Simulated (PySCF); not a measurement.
# C6H15OSi: results and run times by method

C6H15OSi (SMILES C=C(C)[OH+][Si](C)(C)C) has 23 atoms, and is taken here with a charge of +1 and with spin multiplicity 1. A TDDFT calculation at the PBE0/def2-SVPD level (287 basis functions) took 2.2 min in PySCF, on 1 thread of an Arm Neoverse N1. Every run below took under five minutes.

Neighbour distances include: Si–O 1.89 Å, Si–C 1.85 Å, C–O 1.44 Å, C–C 1.33 to 1.48 Å. TDDFT calculation with polarisability, run with PySCF 2.14.0 (with in-house routines). Settings: def2-SVPD (287 functions); density fitting. PBE0 (6 singlets) took 2.2 min on 1 thread of an Arm Neoverse N1. Result: lowest singlet excitation 6.48 eV, HOMO–LUMO gap 7.61 eV.

The geometry is the same as above. Single point, computed with PySCF 2.14.0 (with in-house routines). Settings: def2-TZVP (344 functions); density fitting. ωB97X-D3(BJ) took 91 s on 1 thread of an Arm Neoverse N1. Result: energy −602.48957 hartree, HOMO–LUMO gap 12.17 eV.

Each time is the wall time of a single run on a shared host, where other jobs can slow it. The results hold for the settings shown, and need not be converged.
